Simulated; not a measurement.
# C8H6Si: results and run times by method

C8H6Si (SMILES C#CC1=C[SiH2]C=C1C#C) has 15 atoms, and is taken here as neutral and with spin multiplicity 1. A run at the r²SCAN-D4/def2-SVP level (160 basis functions) needed 6.3 s, on 2 threads of an Intel Xeon at 2.5 GHz (Skylake/Cascade Lake).

Neighbour distances: Si–C 1.88 Å, C–C 1.20 to 1.48 Å, Si–H 1.46 Å, C–H 1.05 to 1.08 Å. Single points, computed with an electronic-structure code. Hardware for each run: 2 threads of an Intel Xeon at 2.5 GHz (Skylake/Cascade Lake).
- r²SCAN-D4 (def2-SVP, 160 functions; no search from other starts): 6.3 s; energy −597.24415 hartree, HOMO–LUMO gap 2.93 eV
- HF (STO-3G, 55 functions): 1.2 s; energy −588.11747 hartree

No ratio is drawn from the two times, since the runs differ in settings.

The r²SCAN-D4/def2-SVP run was launched with `dft run input.yaml --threads 2 --pin off --max-ram 5220MiB --events-out events.jsonl --progress --plain --runs-dir runs`.

Times are wall-clock times, each measured once on a shared host, where other jobs can slow it. The times of the program are those of a development build of December 2026. Unless noted, its times include a search for a lower state from other starts. The results hold for the settings shown, and need not be converged.
